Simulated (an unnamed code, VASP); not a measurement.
# How long does r²SCAN take for LiBaF3?

The system is a crystal of composition LiBaF3. A relaxation of cell and atoms at the r²SCAN+rVV10 level (10 atoms, 6×6×6 k mesh) took 24 s in the unnamed code, on 4 threads of an Arm Neoverse V2.

Starting cell: 10 atoms, space group Pm-3m, edges of 5.599 Å, angles of 60°, 12.41 Å³ per atom. Relaxation of cell and atoms, run with the unnamed code. Settings: plane waves to 500 eV with PAW; a 6×6×6 k mesh; no spin polarisation. r²SCAN+rVV10 took 24 s on 4 threads of an Arm Neoverse V2. Result: relaxed volume 12.42 Å³/atom, gap 7.37 eV.

The cell is the same as at the start above. Single point with forces and stress, computed with VASP 6.6.1. Settings: plane waves to 750 eV with PAW (Ba_sv, F, Li_sv); a 6×6×6 k mesh; no spin polarisation; PBEsol. Result: gap 6.54 eV, pressure 0.9 GPa.

The r²SCAN+rVV10 run was launched with `dft run input.yaml --threads 4 --pin off --max-ram 4608MiB --backend cpu --events-out ev --progress --plain --runs-dir out`.

Each time is the wall time of a single run on a host shared with other jobs, which makes it rough. The unnamed code was a development build of December 2026, and later builds may differ in speed. Gaps are read on the k mesh, which can miss the band edges. The results hold for the settings shown, and need not be converged.
